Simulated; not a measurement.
# The cost of calculations on Si2H2Cl2F

Si2H2Cl2F (SMILES F[SiH+][SiH](Cl)Cl) has 7 atoms, and is taken here with a charge of +1 and with spin multiplicity 1. A run at the r²SCAN-D4/def2-SVP level (96 basis functions) took 5.7 s, on 1 thread of an Intel Xeon at 2.5 GHz (Skylake/Cascade Lake). Every run below took under ten seconds.

Neighbour distances: Si–Cl 1.99 Å, Si–Si 2.42 Å, Si–F 1.58 Å, Si–H 1.46 to 1.47 Å. Single points, run with an electronic-structure code. Each one ran with 1 thread of an Intel Xeon at 2.5 GHz (Skylake/Cascade Lake).
- r²SCAN-D4 (def2-SVP, 96 functions; no search from other starts): 5.7 s; energy −1599.53845 hartree, HOMO–LUMO gap 3.23 eV
- HF (STO-3G, 43 functions): 0.94 s; energy −1579.45537 hartree

No cost ratio is given, since the runs differ in settings.

The r²SCAN-D4/def2-SVP run was launched with `dft run input.yaml --threads 1 --pin off --max-ram 2610MiB --events-out events.jsonl --progress --plain --runs-dir runs`.

Each time is the wall time of a single run on a shared host, where other jobs can slow it. The program was a development build of December 2026, and later builds may differ in speed. Unless noted, its times include a search for a lower state from other starts. Results belong to these settings; their convergence is not shown here.
